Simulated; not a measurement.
Timings for VSi14C16: PBE, HSE06 and more

The system is a supercell of composition VSi14C16 with a charge of −1 per cell. A run at the HSE06 level (31 atoms, 1×1×1 shifted k mesh) finished in 28 s, on one NVIDIA H100 GPU and 2 threads of an AMD EPYC 7R13 (Zen 3), building on an earlier run. Every run below took under a minute.

Cell: 31 atoms, edges of 7.586 Å, angles of 109.5°, 10.84 Å³ per atom. Single points with forces, computed with an electronic-structure code. Settings: a 1×1×1 shifted k mesh; spin-polarised; total moment held. Each one ran with one NVIDIA H100 GPU and 2 threads of an AMD EPYC 7R13 (Zen 3).

Method  Basis                         Gap (eV)  Largest force (eV/Å)  Net moment (μB)  Wall time  Notes
PBE     PAW (an earlier set), 550 eV  0.81      0.011                 2.00             5.2 s
r²SCAN  PAW (an earlier set), 500 eV  1.02      0.188                 2.00             4.6 s
HSE06   PAW (an earlier set), 420 eV  –         0.570                 –                28 s       started from an earlier run; also populations, field gradients and analysis of states

No ratio to PBE is drawn for r²SCAN or HSE06, since the runs differ in settings. At one k point in this cell, the results of HSE06 may be off.

Each time is the wall time of a single run on a host shared with other jobs, which makes it rough. Other jobs may have used the GPU too. The times of the program are those of a development build of December 2026. With spin, its times can include a search for a lower state. Gaps lie between the cell's highest filled and lowest empty level on the k mesh. The 1×1×1 mesh is coarse, and a denser one would cost more. Some runs may not have reached the lowest state. Results belong to these settings; their convergence is not shown here.
